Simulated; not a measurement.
B8H14: results and run times by method

B8H14 has 22 atoms, and is taken here as neutral and with spin multiplicity 1. A run at the CCSD(T)/def2-SVP level (182 basis functions) took 79 s, on 4 threads of an Arm Neoverse V1, building on an earlier run. Every run below took under five minutes.

Neighbour distances: B–B 1.71 to 1.89 Å, B–H 1.20 to 1.38 Å. Single points, run with an electronic-structure code. Settings: no search from other starts. Each run used 4 threads of an Arm Neoverse V1.

Method        Basis                      Energy (hartree)  Correlation energy (hartree)  HOMO–LUMO gap (eV)  Dipole (D)  Wall time  Notes
BLYP-D4       def2-TZVP (332 functions)  −207.09105        –                             3.71                –           6.0 s      started from an earlier run
PBE-D4        def2-TZVP (332 functions)  −206.88963        –                             3.58                2.57        7.0 s      started from an earlier run; also forces
r²SCAN-D4     def2-TZVP (332 functions)  −207.09345        –                             4.01                –           11 s       started from an earlier run
HF            STO-3G (54 functions)      −202.90595        –                             14.21               –           0.30 s
BHLYP-D4      def2-TZVP (332 functions)  −207.10701        –                             7.82                –           8.5 s      started from an earlier run
CAM-B3LYP-D4  def2-TZVP (332 functions)  −207.06327        –                             8.08                –           9.5 s      started from an earlier run
PBE0-D4       def2-TZVP (332 functions)  −206.95591        –                             5.61                –           10 s       started from an earlier run
MP2           def2-TZVP (332 functions)  −206.48190        −0.95443                      –                   –           10 s       8 frozen orbitals; started from an earlier run
CCSD(T)       def2-SVP (182 functions)   −206.28191        −0.96190                      –                   –           79 s       8 frozen orbitals; started from an earlier run

No ratio to PBE-D4/def2-TZVP is drawn for the higher levels, since the runs differ in settings.

The CCSD(T)/def2-SVP run was launched with:
    dft run in.yaml --threads 4 --pin off --events-out ev --progress --plain --max-ram 4787MiB

Times are wall-clock times, each measured once on a host shared with other jobs, which makes it rough. The times of the program are those of a development build of December 2026. Results belong to these settings; their convergence is not shown here.
